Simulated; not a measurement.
The cost of calculations on AuBi

The system is a crystal of composition AuBi. A relaxation of cell and atoms at the r²SCAN level (2 atoms, 4×4×4 k mesh) needed 14 s, on 1 thread of an Arm Neoverse V2. Every run below took under a minute.

Starting cell: 2 atoms, space group Pm-3m, edges of 3.840 Å, angles of 90°, 28.31 Å³ per atom. Relaxations of cell and atoms, run with an electronic-structure code. Settings: a 4×4×4 k mesh; no spin polarisation. Each one ran with 1 thread of an Arm Neoverse V2.

Method  Basis        Relaxed volume (Å³/atom)  Gap (eV)  Wall time
PBE     PAW, 420 eV  24.37                     none      2.6 s
r²SCAN  PAW, 500 eV  23.68                     none      14 s

No cost ratio is given, since the runs differ in settings.

The r²SCAN run was launched with:
    dft run input.yaml --threads 1 --pin off --max-ram 3072MiB --backend cpu --events-out ev --progress --plain --runs-dir out

Times are wall-clock times, each measured once on a host shared with other jobs, which makes it rough. The program was a development build of December 2026, and later builds may differ in speed. Results belong to these settings; their convergence is not shown here.
